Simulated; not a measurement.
# How long does CCSD(T) take for CrI2?

CrI2 has 3 atoms, and is taken here with a charge of +1 and with spin multiplicity 4, which need not be its ground state. A run at the CCSD(T)/def2-SVP level (83 basis functions) needed 8.5 s, on 4 threads of an Arm Neoverse V2, building on an earlier run. Every run below took under ten seconds.

Neighbour distances: Cr–I 2.54 Å. Single points, run with an electronic-structure code. Settings: unrestricted; no search from other starts; core potential; started from an earlier run. Hardware for each run: 4 threads of an Arm Neoverse V2.

| Method | Basis | Energy (hartree) | Correlation energy (hartree) | Wall time | Notes |
| --- | --- | --- | --- | --- | --- |
| PBE-D4 | def2-TZVP (145 functions) | −1639.43576 | – | 1.9 s |  |
| r²SCAN-D4 | def2-TZVP (145 functions) | −1639.89195 | – | 4.3 s |  |
| PBE0-D4 | def2-TZVP (145 functions) | −1639.48229 | – | 6.5 s |  |
| CCSD(T) | def2-SVP (83 functions) | −1636.79560 | −0.49885 | 8.5 s | 13 frozen orbitals |

No ratio to PBE-D4/def2-TZVP is drawn for r²SCAN-D4/def2-TZVP, PBE0-D4/def2-TZVP or CCSD(T)/def2-SVP, because of different settings or a start from an earlier run. ⟨S²⟩ of the unrestricted determinant reaches 5.62, against 3.75 for a pure spin state. The T1 diagnostic reaches 0.066, so coupled cluster is less dependable here than usual.

The CCSD(T)/def2-SVP run was launched with `dft run in.yaml --threads 4 --pin off --events-out ev --progress --plain --max-ram 3916MiB`.

Times are wall-clock times, each measured once on a host shared with other jobs, which makes it rough. The times of the program are those of a development build of December 2026. The results hold for the settings shown, and need not be converged.
